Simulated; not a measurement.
The cost of calculations on C2HBClF

C2HBClF (SMILES FC1=C(Cl)B1) has 6 atoms, and is taken here as neutral and with spin multiplicity 1. A run at the CCSD(T)/def2-TZVPP level (180 basis functions) needed 55 s, on 2 threads of an Arm Neoverse V1. Every run below took under a minute.

Neighbour distances include: C–Cl 1.68 Å, C–F 1.31 Å, C–C 1.34 Å, B–C 1.47 to 1.49 Å. Single points, computed with an electronic-structure code. Each one ran with 2 threads of an Arm Neoverse V1.

Method        Basis                       Energy (hartree)  Correlation energy (hartree)  HOMO–LUMO gap (eV)  Dipole (D)  Wall time  Notes
LDA           def2-TZVPP (180 functions)  −658.63369        –                             5.64                –           1.1 s
BLYP-D4       def2-TZVPP (180 functions)  −661.69199        –                             5.78                –           1.9 s
B97M-V        def2-TZVPP (180 functions)  −661.58979        –                             6.57                –           8.5 s
r²SCAN-D4     def2-TZVPP (180 functions)  −661.59575        –                             6.37                0.39        4.8 s      also forces
CAM-B3LYP-D4  def2-TZVPP (180 functions)  −661.66071        –                             10.66               –           3.1 s
HSE06-D4      def2-TZVPP (180 functions)  −661.34129        –                             7.39                –           3.0 s
PBE0-D4       def2-TZVPP (180 functions)  −661.35899        –                             8.18                –           2.7 s
PBE-QIDH      def2-TZVPP (180 functions)  −661.23570        –                             –                   –           4.7 s      9 frozen orbitals
MP2           def2-QZVPP (328 functions)  −660.87083        −0.89124                      –                   –           13 s       9 frozen orbitals
RPA@PBE       def2-TZVPP (180 functions)  −661.20235        −1.29951                      –                   –           4.9 s      9 frozen orbitals
CCSD(T)       def2-TZVPP (180 functions)  −660.84458        −0.88615                      –                   –           55 s       9 frozen orbitals

At the same numerical settings on the same kind of machine, PBE-QIDH/def2-TZVPP took about 4.2 times as long as LDA/def2-TZVPP, RPA@PBE/def2-TZVPP about 4.5 times and CCSD(T)/def2-TZVPP about 50 times. No ratio to LDA/def2-TZVPP is drawn for r²SCAN-D4/def2-TZVPP or MP2/def2-QZVPP, since the runs differ in settings.

The CCSD(T)/def2-TZVPP run was launched with:
    dft run in.yaml --threads 2 --pin off --events-out ev --progress --plain --max-ram 4352MiB

Times are wall-clock times, each measured once on a host shared with other jobs, which makes it rough. The times of the program are those of a development build of December 2026. Unless noted, its times include a search for a lower state from other starts. The results hold for the settings shown, and need not be converged.
